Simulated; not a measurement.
# What PBE and HSE06 cost for BSi23O48

The system is a supercell of composition BSi23O48 with a charge of −1 per cell. A run at the HSE06 level (72 atoms, 1×1×1 shifted k mesh) took 24 s, on one NVIDIA GB300 GPU and 8 threads of an Arm Neoverse V2. Every run below took under a minute.

Cell: 72 atoms, edges of 9.902, 9.902 and 10.886 Å, angles of 90°, 90° and 120°, 12.84 Å³ per atom. Single points with forces, populations and analysis of states, computed with an electronic-structure code. Settings: a 1×1×1 shifted k mesh; no spin polarisation; symmetry off.
- LDA (plane waves to 420 eV with PAW): 4.3 s on one NVIDIA H100 GPU and 4 threads of an AMD EPYC 7R13 (Zen 3); gap 5.51 eV, largest force 0.237 eV/Å
- PBE (plane waves to 420 eV with PAW): 5.7 s on one NVIDIA H100 GPU and 4 threads of an AMD EPYC 7R13 (Zen 3); gap 5.72 eV, largest force 0.113 eV/Å
- r²SCAN (plane waves to 500 eV with PAW): 8.5 s on one NVIDIA H100 GPU and 4 threads of an AMD EPYC 7R13 (Zen 3); gap 6.35 eV, largest force 0.269 eV/Å
- HSE06 (plane waves to 420 eV with PAW): 24 s on one NVIDIA GB300 GPU and 8 threads of an Arm Neoverse V2; gap 7.54 eV, largest force 0.285 eV/Å
- PBE0 (plane waves to 420 eV with PAW): 34 s on one NVIDIA H100 GPU and 4 threads of an AMD EPYC 7R13 (Zen 3); gap 8.32 eV, largest force 0.299 eV/Å

No ratio to PBE is drawn for r²SCAN, HSE06 or PBE0, because of different hardware or settings or a GPU on a shared host. From PBE to HSE06 the gap goes from 5.72 to 7.54 eV.

Starting cell: 72 atoms, edges of 9.902, 9.902 and 10.886 Å, angles of 90°, 90° and 120°, 12.84 Å³ per atom. Its atoms' positions may differ from those above. Relaxation of the atoms, computed with an electronic-structure code. Further output: populations and analysis of states. Settings: plane waves to 420 eV with PAW; a 1×1×1 shifted k mesh; no spin polarisation; symmetry off. HSE06 took 41 s on one NVIDIA GB300 GPU and 8 threads of an Arm Neoverse V2. Result: gap 7.61 eV.

The HSE06 (single point) run was launched with `dft run in.yaml --threads 8 --pin off --max-ram 118750MiB --runs-dir r --events-out ev --progress --plain --backend cuda --devices 0,`.

Each time is the wall time of a single run on a host shared with other jobs, which makes it rough. Other jobs may have used the GPU too. The program was a development build of December 2026, and later builds may differ in speed. Gaps lie between the cell's highest filled and lowest empty level on the k mesh. The 1×1×1 mesh is coarse, and a denser one would cost more. The results hold for the settings shown, and need not be converged.
